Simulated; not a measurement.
CH10AlNSi2 at 8 levels of theory: results, times and hardware

CH10AlNSi2 (SMILES C[SiH]([AlH2])N[SiH3]) has 15 atoms, and is taken here as neutral and with spin multiplicity 1. A run at the CCSD(T)/def2-TZVPP level (328 basis functions) needed 5.5 s, on one NVIDIA H100 GPU and 2 threads of an AMD EPYC 7R13 (Zen 3). Every run below took under ten seconds.

Neighbour distances include: Al–Si 2.47 Å, Si–N 1.70 to 1.76 Å, Si–C 1.88 Å, Si–H 1.49 to 1.53 Å. Single points, run with an electronic-structure code. Hardware for each run: one NVIDIA H100 GPU and 2 threads of an AMD EPYC 7R13 (Zen 3).

Method     Basis                       Energy (hartree)  Correlation energy (hartree)  HOMO–LUMO gap (eV)  Dipole (D)  Wall time  Notes
PBE-D4     def2-TZVPP (328 functions)  −919.82493        –                             3.84                2.49        2.3 s      also forces
r²SCAN-D4  def2-TZVPP (328 functions)  −920.25549        –                             4.34                2.55        2.9 s      also forces
B3LYP-D4   def2-TZVPP (328 functions)  −920.48924        –                             5.38                2.45        2.3 s      also forces
PBE0-D4    def2-TZVPP (328 functions)  −919.92438        –                             5.70                –           2.2 s
ωB97X-V    def2-TZVPP (328 functions)  −920.23510        –                             9.91                –           2.7 s
B2PLYP     def2-TZVPP (328 functions)  −919.94233        –                             –                   –           3.0 s      17 frozen orbitals
MP2        def2-QZVPP (624 functions)  −918.84210        −0.77868                      –                   –           4.5 s      17 frozen orbitals
CCSD(T)    def2-TZVPP (328 functions)  −918.86204        −0.82891                      –                   –           5.5 s      17 frozen orbitals

No ratio to PBE-D4/def2-TZVPP is drawn for the higher levels, because of different settings or a GPU on a shared host.

The CCSD(T)/def2-TZVPP run was launched with:
    dft run in.yaml --threads 2 --pin off --events-out ev --progress --plain --max-ram 22528MiB --backend cuda --devices 0, --max-vram 18GiB

Times are wall-clock times, each measured once on a shared host, where other jobs can slow it. Other jobs may have used the GPU too. The program was a development build of December 2026, and later builds may differ in speed. Unless noted, its times include a search for a lower state from other starts. Results belong to these settings; their convergence is not shown here.
